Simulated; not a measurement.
Timings for C4H9NO3Ru: PBE, RPA@PBE and more

C4H9NO3Ru has 18 atoms, and is taken here as neutral and with spin multiplicity 1. A run at the RPA@PBE/def2-TZVP level (342 basis functions) took 28 s, on 4 threads of an Arm Neoverse V1, building on an earlier run. Every run below took under a minute.

Neighbour distances include: Ru–O 1.68 Å, Ru–N 1.68 Å, C–N 1.43 Å, C–C 1.53 Å. Single points, run with an electronic-structure code. Settings: no search from other starts. Hardware for each run: 4 threads of an Arm Neoverse V1.

Method     Basis                      Energy (hartree)  Correlation energy (hartree)  HOMO–LUMO gap (eV)  Dipole (D)  Wall time  Notes
PBE-D4     def2-TZVP (342 functions)  −532.90415        –                             2.81                5.29        9.0 s      core potential; started from an earlier run; also forces
revPBE-D4  def2-TZVP (342 functions)  −533.34659        –                             2.82                –           8.5 s      core potential; started from an earlier run
r²SCAN-D4  def2-TZVP (342 functions)  −533.15949        –                             3.00                –           15 s       core potential; started from an earlier run
HF         STO-3G (76 functions)      −4827.70751       –                             10.79               –           1.2 s
PBE0-D4    def2-TZVP (342 functions)  −532.78443        –                             4.64                –           15 s       core potential; started from an earlier run
ωB97M-V    def2-TZVP (342 functions)  −532.98418        –                             8.75                –           37 s       core potential; started from an earlier run
MP2        def2-TZVP (342 functions)  −532.20394        −2.50259                      –                   –           55 s       8 frozen orbitals; core potential; started from an earlier run
RPA@PBE    def2-TZVP (342 functions)  −532.98931        −3.41078                      –                   –           28 s       8 frozen orbitals; core potential; started from an earlier run

No ratio to PBE-D4/def2-TZVP is drawn for the higher levels, since the runs differ in settings.

The RPA@PBE/def2-TZVP run was launched with:
    dft run in.yaml --threads 4 --pin off --events-out ev --progress --plain --max-ram 4787MiB

Each time is the wall time of a single run on a shared host, where other jobs can slow it. The times of the program are those of a development build of December 2026. Results belong to these settings; their convergence is not shown here.
